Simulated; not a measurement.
# How long does r²SCAN take for C5H8F?

C5H8F (SMILES C=C[C+](C)CF) has 14 atoms, and is taken here with a charge of +1 and with spin multiplicity 1. A run at the r²SCAN-D4/def2-SVP level (124 basis functions) needed 1.1 s, on 2 threads of an Intel Xeon 6975P-C (Granite Rapids). Every run below took under ten seconds.

Neighbour distances: C–F 1.36 Å, C–C 1.35 to 1.48 Å, C–H 1.08 to 1.10 Å. Single points, computed with an electronic-structure code. Each one ran with 2 threads of an Intel Xeon 6975P-C (Granite Rapids).

| Method | Basis | Energy (hartree) | Wall time | Notes |
| --- | --- | --- | --- | --- |
| r²SCAN-D4 | def2-SVP (124 functions) | −294.46974 | 1.1 s | no search from other starts |
| HF | STO-3G (38 functions) | −289.44105 | 0.14 s |  |

No ratio is drawn from the two times, since the runs differ in settings.

The r²SCAN-D4/def2-SVP run was launched with `dft run input.yaml --threads 2 --pin off --max-ram 4350MiB --events-out events.jsonl --progress --plain --runs-dir runs`.

Each time is the wall time of a single run on a shared host, where other jobs can slow it. The program was a development build of December 2026, and later builds may differ in speed. Unless noted, its times include a search for a lower state from other starts. The results hold for the settings shown, and need not be converged.
